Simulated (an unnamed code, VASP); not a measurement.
# Timings for CsBBr4: r²SCAN

The system is a crystal of composition CsBBr4. A relaxation of cell and atoms at the r²SCAN+rVV10 level (6 atoms, 4×4×4 k mesh) took 59 s in the unnamed code, on 2 threads of an AMD EPYC 7R13 (Zen 3).

Starting cell: 6 atoms, space group R-3m, edges of 6.685 Å, angles of 56.3°, 32.18 Å³ per atom. Relaxation of cell and atoms, run with the unnamed code. Further output: fields on a grid. Settings: plane waves to 500 eV with PAW; a 4×4×4 k mesh; no spin polarisation. r²SCAN+rVV10 took 59 s on 2 threads of an AMD EPYC 7R13 (Zen 3). Result: relaxed volume 32.22 Å³/atom, gap 1.70 eV.

The cell is the same as at the start above. Single point with forces and stress, computed with VASP 6.6.1. Settings: plane waves to 500 eV with PAW (B, Br, Cs_sv); a 6×6×6 k mesh; no spin polarisation; PBEsol, with 1 MPI rank on an Intel Xeon. Result: gap 1.39 eV, pressure 0.0 GPa, largest force 0.022 eV/Å.

The r²SCAN+rVV10 run was launched with `dft run input.yaml --threads 2 --pin off --max-ram 29491MiB --backend cpu --events-out ev --progress --plain --runs-dir out`.

Times are wall-clock times, each measured once on a host shared with other jobs, which makes it rough. The unnamed code was a development build of December 2026, and later builds may differ in speed. Gaps are read on the k mesh, which can miss the band edges. The results hold for the settings shown, and need not be converged.
